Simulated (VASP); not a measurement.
# The cost of calculations on MgPt5

The system is a crystal of composition MgPt5. A run at the r²SCAN level (6 atoms, 4×4×4 k mesh) needed 1.7 min in VASP, with 1 MPI rank on an Intel Xeon 6975P-C (Granite Rapids).

Starting cell: 6 atoms, space group P6/mmm, edges of 5.289, 5.289 and 4.317 Å, angles of 90°, 90° and 60°, 17.43 Å³ per atom. Relaxations of cell and atoms, run with VASP 6.6.1. Settings: plane waves to 600 eV with PAW (Mg, Pt); a 4×4×4 k mesh; no spin polarisation.

| Method | Relaxed volume (Å³/atom) | Gap (eV) | Wall time | Hardware |
| --- | --- | --- | --- | --- |
| LDA | 17.03 | none | 5.5 min | 1 MPI rank, Intel Xeon Platinum 8488C (Sapphire Rapids) |
| PBE | 17.97 | none | 6.2 min | 1 MPI rank, Intel Xeon Platinum 8259CL (Cascade Lake) |

No ratio is drawn from the two times, since the runs differ in hardware and settings. A busy host probably lengthened the run of LDA.

Another cell: 6 atoms, space group P6/mmm, edges of 5.240, 5.240 and 4.440 Å, angles of 90°, 90° and 60°, 17.59 Å³ per atom. Single point with forces and stress, run with VASP 6.6.1. Settings: plane waves to 520 eV with PAW (Mg, Pt); a 4×4×4 k mesh; no spin polarisation. r²SCAN took 1.7 min with 1 MPI rank on an Intel Xeon 6975P-C (Granite Rapids). Result: no gap, pressure 0.3 GPa.

The time of r²SCAN includes a first step with PBE, which took 19 s. A busy host probably lengthened the run of r²SCAN.

Each step of the r²SCAN run was launched with `mpirun -np 1 vasp_std > vasp.out`.

Each time is the wall time of a single run on a host shared with other jobs, which makes it rough. The results hold for the settings shown, and need not be converged.
